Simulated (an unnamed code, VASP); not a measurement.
# Timings for Cu2As: r²SCAN

The system is a crystal of composition Cu2As. A relaxation of cell and atoms at the r²SCAN level (6 atoms, 14×14×14 k mesh) needed 13 min in the unnamed code, on 1 thread of an Arm Neoverse V1.

Starting cell: 6 atoms, space group I4/mmm, edges of 6.455 Å, angles of 145.9°, 145.9° and 49°, 14.02 Å³ per atom. Relaxation of cell and atoms, computed with the unnamed code. Settings: plane waves to 500 eV with PAW; a 14×14×14 k mesh; no spin polarisation. r²SCAN took 13 min on 1 thread of an Arm Neoverse V1. Result: relaxed volume 13.96 Å³/atom, no gap.

Another cell: 6 atoms, space group I4/mmm, edges of 6.439 Å, angles of 146.2°, 146.2° and 48.5°, 13.69 Å³ per atom. Single point with forces and stress, computed with VASP 6.6.1. Settings: plane waves to 600 eV with PAW (As, Cu); an 8×8×8 k mesh; no spin polarisation; PBEsol. Result: no gap, pressure 0.5 GPa, largest force 0.017 eV/Å.

The r²SCAN run was launched with `dft run input.yaml --threads 1 --pin off --max-ram 2560MiB --backend cpu --events-out ev --progress --plain --runs-dir out`.

Times are wall-clock times, each measured once on a host shared with other jobs, which makes it rough. The times of the unnamed code are those of a development build of December 2026. The results hold for the settings shown, and need not be converged.
